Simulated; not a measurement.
B5H9: results and run times by method

B5H9 has 14 atoms, and is taken here as neutral and with spin multiplicity 1. A run at the CCSD(T)/def2-TZVPP level (281 basis functions) finished in 4.5 min, on 4 threads of an Intel Xeon Platinum 8488C (Sapphire Rapids), building on an earlier run. Every run below took under five minutes.

Neighbour distances: B–B 1.64 to 1.95 Å, B–H 1.20 to 1.40 Å. Single points, computed with an electronic-structure code. Settings: no search from other starts; started from an earlier run. Hardware for each run: 4 threads of an Intel Xeon Platinum 8488C (Sapphire Rapids).

Method     Basis                       Energy (hartree)  Correlation energy (hartree)  HOMO–LUMO gap (eV)  Dipole (D)  Wall time  Notes
PBE-D4     def2-TZVP (209 functions)   −129.42967        –                             3.28                1.97        1.6 s      also forces
B97M-V     def2-TZVP (209 functions)   −129.71113        –                             3.77                –           4.4 s
r²SCAN-D4  def2-TZVP (209 functions)   −129.55993        –                             3.68                –           1.8 s
HF         def2-TZVP (209 functions)   −128.59181        –                             11.35               –           0.80 s
LC-ωPBE    def2-TZVP (209 functions)   −129.54736        –                             10.07               –           1.7 s
PBE0-D4    def2-TZVP (209 functions)   −129.47056        –                             5.29                –           1.6 s
MP2        def2-TZVP (209 functions)   −129.17333        −0.58151                      –                   –           1.6 s      5 frozen orbitals
CCSD(T)    def2-TZVPP (281 functions)  −129.28169        −0.68825                      –                   –           4.5 min    5 frozen orbitals

No ratio to PBE-D4/def2-TZVP is drawn for the higher levels, since the runs differ in settings.

The CCSD(T)/def2-TZVPP run was launched with:
    dft run in.yaml --threads 4 --pin off --events-out ev --progress --plain --max-ram 4787MiB

Times are wall-clock times, each measured once on a host shared with other jobs, which makes it rough. The times of the program are those of a development build of December 2026. The results hold for the settings shown, and need not be converged.
